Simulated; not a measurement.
How long does CCSD(T) take for C8H18?

C8H18 (SMILES CCC(C)(C)C(C)C) has 26 atoms, and is taken here as neutral and with spin multiplicity 1. A run at the CCSD(T)/3-21G level (108 basis functions) needed 39 s, on 1 thread of an Arm Neoverse V2. Every run below took under a minute.

Neighbour distances: C–C 1.52 to 1.55 Å, C–H 1.09 to 1.10 Å. Single points, computed with an electronic-structure code.

Method   Basis                     Energy (hartree)  Correlation energy (hartree)  HOMO–LUMO gap (eV)  Dipole (D)  Wall time  Hardware                         Notes
PBE      cc-pVDZ (202 functions)   −315.23431        –                             7.75                0.09        26 s       1 thread, AMD EPYC 9R45 (Zen 5)  also forces
HF       def2-SVP (202 functions)  −313.20373        –                             16.21               0.06        20 s       1 thread, AMD EPYC 9R45 (Zen 5)  also forces
B3LYP    6-31G* (156 functions)    −315.70225        –                             10.04               0.07        21 s       1 thread, AMD EPYC 9R45 (Zen 5)  also forces
PBE0     def2-SVP (202 functions)  −315.08180        –                             9.94                0.08        29 s       1 thread, AMD EPYC 9R45 (Zen 5)  also forces
MP2      cc-pVDZ (202 functions)   −314.62371        −1.17854                      –                   –           9.0 s      1 thread, Arm Neoverse V2        8 frozen orbitals
CCSD(T)  3-21G (108 functions)     −312.56601        −0.86462                      –                   –           39 s       1 thread, Arm Neoverse V2        8 frozen orbitals

On like hardware and at like settings, PBE0/def2-SVP took about 1.4 times as long as HF/def2-SVP. No ratio to HF/def2-SVP is drawn for B3LYP/6-31G*, MP2/cc-pVDZ or CCSD(T)/3-21G, since the runs differ in hardware or settings.

Another geometry was used too. Neighbour distances: C–C 1.53 to 1.56 Å, C–H 1.09 to 1.10 Å. Single points, run with an electronic-structure code. Settings: def2-TZVPP. Each run used 4 threads of an Arm Neoverse V1.

Method     Energy (hartree)  Dipole (D)  Wall time  Notes
PBE-D4     −315.37429        0.10        10 s       also forces
r²SCAN-D4  −315.61997        0.10        17 s       also forces
B2PLYP     −315.50196        –           32 s

With matching settings and hardware, r²SCAN-D4 took about 1.7 times as long as PBE-D4. No ratio to PBE-D4 is drawn for B2PLYP, since the runs differ in settings.

The CCSD(T)/3-21G run was launched with:
    dft run molecule.yaml --threads 1 --pin off --max-ram 3480MiB --events-out events.jsonl --progress --plain --runs-dir runs

Times are wall-clock times, each measured once on a shared host, where other jobs can slow it. The program was a development build of December 2026, and later builds may differ in speed. Unless noted, its times include a search for a lower state from other starts. Results belong to these settings; their convergence is not shown here.
